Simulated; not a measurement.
# C3H6O3S2 at 3 levels of theory: results, times and hardware

C3H6O3S2 (SMILES O=S1(=O)OCCCS1) has 14 atoms, and is taken here as neutral and with spin multiplicity 1. A run at the CCSD(T)/def2-SVP level (150 basis functions) took 43 s, on 4 threads of an Arm Neoverse V1.

Neighbour distances include: S–S 2.16 Å, S–O 1.46 to 1.66 Å, C–S 1.85 Å, C–O 1.45 Å. Single points, computed with an electronic-structure code. Hardware for each run: 4 threads of an Arm Neoverse V1.

| Method | Basis | Energy (hartree) | Correlation energy (hartree) | Wall time | Notes |
| --- | --- | --- | --- | --- | --- |
| MP2 | def2-TZVPP (354 functions) | −1138.43638 | −1.59102 | 12 s | 16 frozen orbitals |
| CCSD(T) | def2-SVP (150 functions) | −1137.44392 | −1.34901 | 43 s | 16 frozen orbitals |

No ratio is drawn from the two times, since the runs differ in settings.

Another geometry was used too. Neighbour distances include: S–S 2.06 Å, S–O 1.42 to 1.60 Å, C–S 1.83 Å, C–O 1.42 Å. Single point, computed with an electronic-structure code. Settings: def2-SVP (150 functions); no search from other starts. r²SCAN-D4 took 2.3 s on 4 threads of an Arm Neoverse V1. Result: energy −1139.16859 hartree.

The CCSD(T)/def2-SVP run was launched with `dft run input.yaml --threads 4 --pin off --max-ram 7830MiB --events-out events.jsonl --progress --plain --runs-dir runs`.

Times are wall-clock times, each measured once on a shared host, where other jobs can slow it. The program was a development build of December 2026, and later builds may differ in speed. Unless noted, its times include a search for a lower state from other starts. Results belong to these settings; their convergence is not shown here.
